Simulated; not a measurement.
# C6H7N: results and run times by method

C6H7N (SMILES C=Cc1cc[nH]c1) has 14 atoms, and is taken here as neutral and with spin multiplicity 1. A run at the CCSD(T)/def2-SVP level (133 basis functions) finished in 47 s, on 2 threads of an Intel Xeon at 2.5 GHz (Skylake/Cascade Lake). Every run below took under a minute.

Neighbour distances: C–N 1.37 to 1.38 Å, C–C 1.34 to 1.46 Å, N–H 1.01 Å, C–H 1.09 to 1.10 Å. Single points, run with an electronic-structure code. Hardware for each run: 2 threads of an Intel Xeon at 2.5 GHz (Skylake/Cascade Lake).
- MP2 (def2-TZVPP, 315 functions; 7 frozen orbitals): 30 s; energy −286.96498 hartree, correlation energy −1.16357 hartree
- CCSD(T) (def2-SVP, 133 functions; 7 frozen orbitals): 47 s; energy −286.53279 hartree, correlation energy −1.04492 hartree

No ratio is drawn from the two times, since the runs differ in settings.

Another geometry was used too. Neighbour distances: C–N 1.36 Å, C–C 1.33 to 1.45 Å, N–H 1.01 Å, C–H 1.07 to 1.08 Å. Single point, run with an electronic-structure code. Settings: def2-SVP (133 functions); no search from other starts. r²SCAN-D4 took 5.1 s on 2 threads of an Intel Xeon at 2.5 GHz (Skylake/Cascade Lake). Result: energy −287.19378 hartree, HOMO–LUMO gap 4.40 eV.

The CCSD(T)/def2-SVP run was launched with `dft run input.yaml --threads 2 --pin off --max-ram 5220MiB --events-out events.jsonl --progress --plain --runs-dir runs`.

Times are wall-clock times, each measured once on a shared host, where other jobs can slow it. The times of the program are those of a development build of December 2026. Unless noted, its times include a search for a lower state from other starts. Results belong to these settings; their convergence is not shown here.
